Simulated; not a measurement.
# How long does B3LYP5 take for C3H3FS?

C3H3FS has 8 atoms, and is taken here with a charge of −1 and with spin multiplicity 2. A run at the B3LYP5/aug-pcseg-2 level (303 basis functions) took 1.8 min, on 2 threads of an Intel Xeon Platinum 8488C (Sapphire Rapids). Every run below took under five minutes.

Neighbour distances: C–S 1.55 Å, C–F 1.39 Å, C–C 1.31 to 1.49 Å, C–H 1.09 Å. Single points, computed with an electronic-structure code. Settings: unrestricted. Hardware for each run: 2 threads of an Intel Xeon Platinum 8488C (Sapphire Rapids).

| Method | Basis | Energy (hartree) | Wall time |
| --- | --- | --- | --- |
| PBE | def2-mTZVP (107 functions) | −613.77994 | 1.7 s |
| B3LYP5 | aug-pcseg-2 (303 functions) | −614.08141 | 1.8 min |
| r²SCANh | 6-31G (55 functions) | −613.84762 | 2.1 s |

No ratio to PBE/def2-mTZVP is drawn for B3LYP5/aug-pcseg-2 or r²SCANh/6-31G, since the runs differ in settings.

The B3LYP5/aug-pcseg-2 run was launched with `dft run in.yaml --threads 2 --pin off --events-out ev --progress --plain --max-ram 4352MiB`.

Each time is the wall time of a single run on a host shared with other jobs, which makes it rough. The program was a development build of December 2026, and later builds may differ in speed. Unless noted, its times include a search for a lower state from other starts. Results belong to these settings; their convergence is not shown here.
